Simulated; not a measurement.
# Mg2I4: results and run times by method

The system is a sheet of composition Mg2I4. A run at the r²SCAN level (6 atoms, 6×6×1 k mesh) needed 97 s, on 4 threads of an Arm Neoverse N1.

Cell: 6 atoms, edges of 4.129, 4.129 and 44.207 Å, angles of 90°, 90° and 120°. Single points with forces and stress, run with an electronic-structure code. Settings: a 6×6×1 k mesh; no spin polarisation. Each one ran with 4 threads of an Arm Neoverse N1.

| Method | Basis | Gap (eV) | Largest force (eV/Å) | Wall time | Notes |
| --- | --- | --- | --- | --- | --- |
| PBE-D3(BJ) | PAW, 420 eV | 3.45 | 0.002 | 6.9 s |  |
| r²SCAN | PAW, 500 eV | 4.06 | 0.047 | 97 s | also bands on a path, DOS, Bader charges and populations |

No ratio is drawn from the two times, since the runs differ in settings.

The r²SCAN run was launched with `dft run input.yaml --threads 4 --pin off --max-ram 8192MiB --backend cpu --events-out ev --progress --plain --runs-dir out`.

Each time is the wall time of a single run on a shared host, where other jobs can slow it. The program was a development build of December 2026, and later builds may differ in speed. Gaps are read on the k mesh, which can miss the band edges. Results belong to these settings; their convergence is not shown here.
